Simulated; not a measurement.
CHAlO2: results and run times by method

CHAlO2 (SMILES [O]1[CH]2[O][Al]12) has 5 atoms, and is taken here as neutral and with spin multiplicity 3, which need not be its ground state. A run at the PBE0/def2-TZVPD level (169 basis functions) finished in 4.2 s, on 1 thread of an AMD EPYC 9R45 (Zen 5).

Neighbour distances: Al–O 1.75 Å, Al–C 2.13 Å, C–O 1.37 Å, C–H 1.08 Å. Single points, computed with an electronic-structure code. Settings: unrestricted. Hardware for each run: 1 thread of an AMD EPYC 9R45 (Zen 5).

Method     Basis                    Energy (hartree)  Wall time  Notes
r²SCAN-D4  def2-SVP (65 functions)  −431.20604        1.2 s      no search from other starts
HF         STO-3G (25 functions)    −424.65264        0.12 s

No cost ratio is given, since the runs differ in settings.

Another geometry was used too. Neighbour distances: Al–O 2.07 Å, Al–C 2.40 Å, C–O 1.26 Å, C–H 1.10 Å. Single point, computed with an electronic-structure code. Settings: def2-TZVPD (169 functions); unrestricted. PBE0 took 4.2 s on 1 thread of an AMD EPYC 9R45 (Zen 5). Result: energy −431.31594 hartree.

The PBE0/def2-TZVPD run was launched with:
    dft run input.yaml --threads 1 --pin off --max-ram 2610MiB --events-out events.jsonl --progress --plain --runs-dir runs

Each time is the wall time of a single run on a shared host, where other jobs can slow it. The times of the program are those of a development build of December 2026. Unless noted, its times include a search for a lower state from other starts. Results belong to these settings; their convergence is not shown here.
